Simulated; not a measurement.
# What PBE and r²SCAN cost for AlN2F

The system is a crystal of composition AlN2F. A run at the r²SCAN level (4 atoms, 12×10×10 k mesh) took 20 s, on 1 thread of an Arm Neoverse V2. Every run below took under a minute.

Cell: 4 atoms, space group Pmmm, edges of 3.095, 3.759 and 3.806 Å, angles of 90°, 11.07 Å³ per atom. Single points with forces and stress, computed with an electronic-structure code. Settings: a 12×10×10 k mesh; no spin polarisation. Each run used 1 thread of an Arm Neoverse V2.

| Method | Basis | Gap (eV) | Pressure (GPa) | Largest force (eV/Å) | Wall time | Notes |
| --- | --- | --- | --- | --- | --- | --- |
| PBE | PAW, 420 eV | none | 0.0 | 0.003 | 52 s | also bands on a path, DOS, Bader charges and populations |
| r²SCAN | PAW, 500 eV | none | −4.7 | 0.173 | 20 s |  |

No ratio is drawn from the two times, since the runs differ in settings.

The r²SCAN run was launched with `dft run input.yaml --threads 1 --pin off --max-ram 2560MiB --backend cpu --events-out ev --progress --plain --runs-dir out`.

Times are wall-clock times, each measured once on a host shared with other jobs, which makes it rough. The program was a development build of December 2026, and later builds may differ in speed. Results belong to these settings; their convergence is not shown here.
